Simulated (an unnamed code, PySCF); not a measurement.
# CH6O4SiZn at 11 levels of theory: results, times and hardware

CH6O4SiZn has 13 atoms, and is taken here as neutral and with spin multiplicity 1.

Neighbour distances include: Zn–Si 2.76 Å, Zn–O 1.85 Å, Zn–C 1.93 Å, Si–O 1.61 to 1.69 Å. Single points, run with the unnamed code. Settings: def2-TZVPP.

| Method | Energy (hartree) | Dipole (D) | Wall time | Hardware | Notes |
| --- | --- | --- | --- | --- | --- |
| LDA | −2405.35323 | 1.02 | 1.2 s | 8 threads, Intel Xeon 6975P-C (Granite Rapids) | also forces |
| PBE-D4 | −2411.13635 | 0.97 | 1.7 s | 8 threads, Intel Xeon 6975P-C (Granite Rapids) | also forces |
| B97M-V | −2411.39840 | 0.94 | 4.9 s | 8 threads, Intel Xeon 6975P-C (Granite Rapids) | also forces |
| r²SCAN-D4 | −2411.71950 | 0.99 | 2.7 s | 8 threads, Intel Xeon 6975P-C (Granite Rapids) | also forces |
| B3LYP-D4 | −2412.00900 | 0.97 | 3.7 s | 8 threads, Intel Xeon 6975P-C (Granite Rapids) | also forces |
| PBE0-D4 | −2411.18604 | 0.97 | 3.5 s | 8 threads, Intel Xeon 6975P-C (Granite Rapids) | also forces |
| ωB97M-V | −2411.70318 | 0.98 | 6.5 s | 8 threads, Intel Xeon 6975P-C (Granite Rapids) | also forces |
| B2PLYP | −2411.29924 | – | 4.3 s | 8 threads, Intel Xeon 6975P-C (Granite Rapids) |  |
| MP2 | −2409.73242 | – | 3.2 s | 8 threads, Intel Xeon 6975P-C (Granite Rapids) |  |
| CCSD(T) | −2409.76557 | – | 4.8 min | 8 threads, Intel Xeon 6975P-C (Granite Rapids) |  |
| CCSD(T) | −2410.06303 | – | 20 s | 1 × NVIDIA H100 + 2 threads, AMD EPYC 7R13 (Zen 3) |  |

With matching settings and hardware, r²SCAN-D4 took about 1.6 times as long as PBE-D4, and ωB97M-V about 3.9 times. No ratio to PBE-D4 is drawn for some of the others, since the runs differ in hardware or settings.

Neighbour distances include: Zn–Si 2.76 Å, Zn–O 1.85 Å, Zn–C 1.93 Å, Si–O 1.61 to 1.69 Å. Single points, run with PySCF 2.14.0. Settings: def2-TZVPP (345 functions); density fitting. Each run used 4 threads of an Intel Xeon Platinum 8259CL (Cascade Lake).

| Method | Energy (hartree) | HOMO–LUMO gap (eV) | Dipole (D) | Notes |
| --- | --- | --- | --- | --- |
| PBE-D4 | −2411.13653 | 5.71 | 0.94 |  |
| r²SCAN-D4 | −2411.71962 | 6.48 | 0.96 |  |
| B3LYP-D4 | −2412.00912 | 7.32 | 0.95 |  |
| PBE-QIDH | −2410.90927 | – | – | 15 frozen orbitals |

The PBE-QIDH run was launched with `python input.py`.

Times are wall-clock times, each measured once on a host shared with other jobs, which makes it rough. Other jobs may have used the GPU too. The times of the unnamed code are those of a development build of December 2026. Unless noted, its times include a search for a lower state from other starts. Results belong to these settings; their convergence is not shown here.
